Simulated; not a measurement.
The cost of calculations on InBr2Cl

InBr2Cl has 4 atoms, and is taken here with a charge of −1 and with spin multiplicity 2. A run at the B2GP-PLYP/def2-mTZVP level (130 basis functions) took 2.5 s, on 4 threads of an AMD EPYC 9R45 (Zen 5).

Neighbour distances: In–Br 2.45 Å, In–Cl 2.33 Å. Single point, computed with an electronic-structure code. Settings: def2-TZVPD (216 functions); unrestricted; no search from other starts; core potential. PBE0 took 8.1 s on 2 threads of an Arm Neoverse V2. Result: energy −5798.13967 hartree.

Another geometry was used too. Neighbour distances: In–Br 2.43 Å, In–Cl 2.30 Å. Single point, computed with an electronic-structure code. Settings: def2-mTZVP (130 functions); unrestricted; core potential. B2GP-PLYP (27 frozen orbitals) took 2.5 s on 4 threads of an AMD EPYC 9R45 (Zen 5). Result: energy −5797.24812 hartree.

The B2GP-PLYP/def2-mTZVP run was launched with:
    dft run in.yaml --threads 4 --pin off --events-out ev --progress --plain --max-ram 10444MiB

Each time is the wall time of a single run on a host shared with other jobs, which makes it rough. The program was a development build of December 2026, and later builds may differ in speed. Unless noted, its times include a search for a lower state from other starts. The results hold for the settings shown, and need not be converged.
